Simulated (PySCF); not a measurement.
# Timings for GeHOBr: RPA@PBE and G₀W₀@PBE0

The system is GeHOBr in a periodic box. A run at the G₀W₀@PBE0 level (4 atoms, 1×1×1 k mesh) needed 37 s in PySCF, on 2 threads of an Intel Xeon at 2.7 GHz, building on an earlier run. Every run below took under a minute.

Cell: 4 atoms, edges of 12.000, 11.000 and 11.000 Å, angles of 90°. Single points, run with PySCF 2.14.0. Settings: Gaussian basis 6-31g* (all-electron); a 1×1×1 k mesh; no spin polarisation; integrals read from an earlier run. Each one ran with 2 threads of an Intel Xeon at 2.7 GHz.
- RPA@PBE (19 frozen bands; time includes a second solve with a finite-size correction): 42 s; correlation energy −6.358 eV/atom
- G₀W₀@PBE0 (19 frozen bands): 37 s; gap 9.21 eV

No ratio is drawn from the two times, because of a start from an earlier run. The 9.21 eV of G₀W₀@PBE0 is a quasiparticle gap; its starting point has 5.49 eV.

The G₀W₀@PBE0 run was launched with `OMP_NUM_THREADS=2 python -u run.py > log`.

Each time is the wall time of a single run on a host shared with other jobs, which makes it rough. Gaps lie between the cell's highest filled and lowest empty level on the k mesh. Results belong to these settings; their convergence is not shown here.
